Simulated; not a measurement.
# CH7BSeSi: results and run times by method

CH7BSeSi has 11 atoms, and is taken here with a charge of +1 and with spin multiplicity 2. A run at the r²SCAN-D4/def2-TZVPP level (250 basis functions) needed 38 s, on 4 threads of an AMD EPYC 7R43 (Zen 3). Every run below took under a minute.

Neighbour distances include: C–Se 1.95 Å, B–Se 1.88 Å, B–Si 2.00 Å, Si–H 1.49 Å. Single points with forces, computed with an electronic-structure code. Each one ran with 4 threads of an AMD EPYC 7R43 (Zen 3).
- r²SCAN-D4 (def2-TZVPP, 250 functions; unrestricted): 38 s; energy −2757.81474 hartree
- PBE0 (6-31G*, 92 functions; restricted open-shell): 8.0 s; energy −2757.05442 hartree

No cost ratio is given, since the runs differ in settings.

The r²SCAN-D4/def2-TZVPP run was launched with `dft run in.yaml --threads 4 --pin off --events-out ev --progress --plain --max-ram 10444MiB`.

Times are wall-clock times, each measured once on a host shared with other jobs, which makes it rough. The times of the program are those of a development build of December 2026. Unless noted, its times include a search for a lower state from other starts. Results belong to these settings; their convergence is not shown here.
